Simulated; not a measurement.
# What PBE and CCSD(T) cost for C6H8Si

C6H8Si has 15 atoms, and is taken here with a charge of +1 and with spin multiplicity 2. A run at the CCSD(T)/def2-SVP level (142 basis functions) needed 80 s, on 4 threads of an Intel Xeon at 2.7 GHz, building on an earlier run. Every run below took under five minutes.

Neighbour distances: Si–C 1.84 to 1.87 Å, C–C 1.22 Å, C–H 1.08 to 1.10 Å. Single points, run with an electronic-structure code. Settings: unrestricted; no search from other starts. Each one ran with 4 threads of an Intel Xeon at 2.7 GHz.

| Method | Basis | Energy (hartree) | Correlation energy (hartree) | Wall time | Notes |
| --- | --- | --- | --- | --- | --- |
| PBE-D4 | def2-TZVP (271 functions) | −522.15530 | – | 8.0 s | started from an earlier run |
| LC-ωPBE | def2-TZVP (271 functions) | −522.30161 | – | 21 s | started from an earlier run |
| PBE0-D4 | def2-TZVP (271 functions) | −522.19103 | – | 29 s |  |
| CCSD(T) | def2-SVP (142 functions) | −521.06121 | −0.94080 | 80 s | 11 frozen orbitals; started from an earlier run |

No ratio to PBE-D4/def2-TZVP is drawn for LC-ωPBE/def2-TZVP, PBE0-D4/def2-TZVP or CCSD(T)/def2-SVP, because of different settings or a start from an earlier run. The T1 diagnostic reaches 0.058, so coupled cluster is less dependable here than usual.

The CCSD(T)/def2-SVP run was launched with `dft run in.yaml --threads 4 --pin off --events-out ev --progress --plain --max-ram 4787MiB`.

Times are wall-clock times, each measured once on a shared host, where other jobs can slow it. The times of the program are those of a development build of December 2026. Results belong to these settings; their convergence is not shown here.
